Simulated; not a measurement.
The cost of calculations on C2H9InN

C2H9InN has 13 atoms, and is taken here with a charge of −1 and with spin multiplicity 3, which need not be its ground state. A run at the PBE0-D4/def2-TZVPD level (248 basis functions) needed 22 s, on 4 threads of an Arm Neoverse V1.

Neighbour distances: In–N 2.17 Å, C–N 1.43 Å, In–H 1.78 to 1.79 Å, C–H 1.10 to 1.12 Å. Single points, run with an electronic-structure code. Settings: def2-TZVPD (248 functions); unrestricted; no search from other starts; core potential. Each one ran with 4 threads of an Arm Neoverse V1.

Method     Energy (hartree)  Wall time  Notes
PBE-D4     −326.26565        16 s       started from an earlier run
r²SCAN-D4  −326.43102        16 s       started from an earlier run
PBE0-D4    −326.27865        22 s

No ratio to PBE-D4 is drawn for r²SCAN-D4 or PBE0-D4, because of different settings or a start from an earlier run. The highest filled level lies above zero in at least one run, where the extra charge is then held only by the finite basis.

The PBE0-D4 run was launched with:
    dft run in.yaml --threads 4 --pin off --events-out ev --progress --plain --max-ram 3916MiB

Each time is the wall time of a single run on a shared host, where other jobs can slow it. The times of the program are those of a development build of December 2026. The results hold for the settings shown, and need not be converged.
